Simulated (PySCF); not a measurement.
C3H9Yb at 2 levels of theory: results, times and hardware

C3H9Yb has 13 atoms, and is taken here with a charge of −1 and with spin multiplicity 1. A run at the TPSS level (118 basis functions) finished in 13 s in PySCF, on 2 threads of an Intel Xeon 6975P-C (Granite Rapids), building on an earlier run. Every run below took under a minute.

Neighbour distances: Yb–C 2.63 Å, C–H 1.11 Å. Single points with forces, computed with PySCF 2.14.0. Settings: Yb lcecp-0-SVP with ECP60, C def2-SVP, H def2-SVP (118 functions); density fitting; 14 f electrons in the core, outside the multiplicity; started from an earlier run. Each one ran with 2 threads of an Intel Xeon 6975P-C (Granite Rapids).

Method  Energy (hartree)  HOMO–LUMO gap (eV)  Wall time
TPSS    −152.63166        2.67                13 s
HF      −151.28746        8.47                2.8 s

No cost ratio is given, because of a start from an earlier run. The highest filled level lies above zero in at least one run, where the extra charge is then held only by the finite basis.

The TPSS run was launched with:
    OMP_NUM_THREADS=2 python run.py

Each time is the wall time of a single run on a shared host, where other jobs can slow it. The results hold for the settings shown, and need not be converged.
